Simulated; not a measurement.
The cost of calculations on CH2NaO

CH2NaO has 5 atoms, and is taken here with a charge of +1 and with spin multiplicity 1. A run at the CCSD(T)/def2-TZVPPD level (146 basis functions) finished in 16 s, on 2 threads of an Arm Neoverse V1. Every run below took under a minute.

Neighbour distances: Na–O 2.17 Å, C–O 1.21 Å, C–H 1.10 Å. Single points, computed with an electronic-structure code. Hardware for each run: 2 threads of an Arm Neoverse V1.

Method     Basis                        Energy (hartree)  Correlation energy (hartree)  HOMO–LUMO gap (eV)  Wall time  Notes
BLYP-D4    def2-TZVPPD (146 functions)  −276.65503        –                             –                   1.6 s
PBE-D4     def2-TZVPPD (146 functions)  −276.42607        –                             –                   1.3 s
B97M-V     def2-TZVPPD (146 functions)  −276.61150        –                             –                   7.0 s
r²SCAN-D4  def2-TZVPPD (146 functions)  −276.58339        –                             –                   2.8 s
HF         STO-3G (21 functions)        −272.18856        –                             –                   0.10 s
B3LYP-D4   def2-TZVPPD (146 functions)  −276.69264        –                             –                   2.0 s
HSE06-D4   def2-TZVPPD (146 functions)  −276.43305        –                             –                   2.4 s
PBE0-D4    def2-TZVPPD (146 functions)  −276.44371        –                             6.76                2.1 s
B2PLYP     def2-TZVPPD (146 functions)  −276.52652        –                             –                   2.9 s      3 frozen orbitals
MP2        def2-QZVPPD (253 functions)  −276.24630        −0.60253                      –                   5.0 s      3 frozen orbitals
CCSD(T)    def2-TZVPPD (146 functions)  −276.21722        −0.58494                      –                   16 s       3 frozen orbitals

With matching settings and hardware, PBE0-D4/def2-TZVPPD took about 1.6 times as long as PBE-D4/def2-TZVPPD, B2PLYP/def2-TZVPPD about 2.2 times and CCSD(T)/def2-TZVPPD about 12 times. No ratio to PBE-D4/def2-TZVPPD is drawn for MP2/def2-QZVPPD, since the runs differ in settings.

The CCSD(T)/def2-TZVPPD run was launched with:
    dft run in.yaml --threads 2 --pin off --events-out ev --progress --plain --max-ram 5222MiB

Times are wall-clock times, each measured once on a shared host, where other jobs can slow it. The times of the program are those of a development build of December 2026. Unless noted, its times include a search for a lower state from other starts. Results belong to these settings; their convergence is not shown here.
